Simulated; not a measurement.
Timings for CsSrI3: PBE, HSE06 and more

The system is a crystal of composition CsSrI3. A run at the HSE06 level (5 atoms, 2×2×2 k mesh) needed 1.7 min, on 4 threads of an Arm Neoverse V1. Every run below took under five minutes.

Cell: 5 atoms, space group Cm, edges of 6.437, 6.437 and 6.454 Å, angles of 89.5°, 89.5° and 89.9°, 53.49 Å³ per atom. Single points with forces, stress and bands on a path, computed with an electronic-structure code. Settings: no spin polarisation. Each one ran with 4 threads of an Arm Neoverse V1.

Method  Basis        k mesh  Gap (eV)  Pressure (GPa)  Largest force (eV/Å)  Wall time  Notes
PBE     PAW, 420 eV  4×4×4   3.68      0.3             0.006                 21 s
r²SCAN  PAW, 500 eV  4×4×4   4.32      0.0             0.001                 20 s
HF      PAW, 420 eV  2×2×2   10.27     2.1             0.100                 2.5 min    also fields on a grid
HSE06   PAW, 420 eV  2×2×2   4.63      0.2             0.034                 1.7 min    also fields on a grid
PBE0    PAW, 420 eV  2×2×2   5.33      0.2             0.033                 1.7 min

With matching settings and hardware, HSE06 took about 0.67 times as long as HF. A ratio under one can come from fewer iterations or a quieter host. No ratio to HF is drawn for PBE0, since the runs differ in settings.

Starting cell: 5 atoms, space group Cm, edges of 6.491, 6.491 and 6.512 Å, angles of 89.4°, 89.4° and 89.9°, 54.86 Å³ per atom. Relaxations of cell and atoms, computed with an electronic-structure code. Settings: a 4×4×4 k mesh; no spin polarisation. Each one ran with 4 threads of an Arm Neoverse V1.

Method  Basis        Relaxed volume (Å³/atom)  Gap (eV)  Wall time
LDA     PAW, 420 eV  48.66                     3.52      50 s
r²SCAN  PAW, 500 eV  53.49                     4.32      82 s

No cost ratio is given, since the runs differ in settings.

The HSE06 run was launched with:
    dft run input.yaml --threads 4 --pin off --max-ram 5529MiB --backend cpu --events-out ev --progress --plain --runs-dir out

Each time is the wall time of a single run on a shared host, where other jobs can slow it. The times of the program are those of a development build of December 2026. Gaps are read on the k mesh, which can miss the band edges. The results hold for the settings shown, and need not be converged.
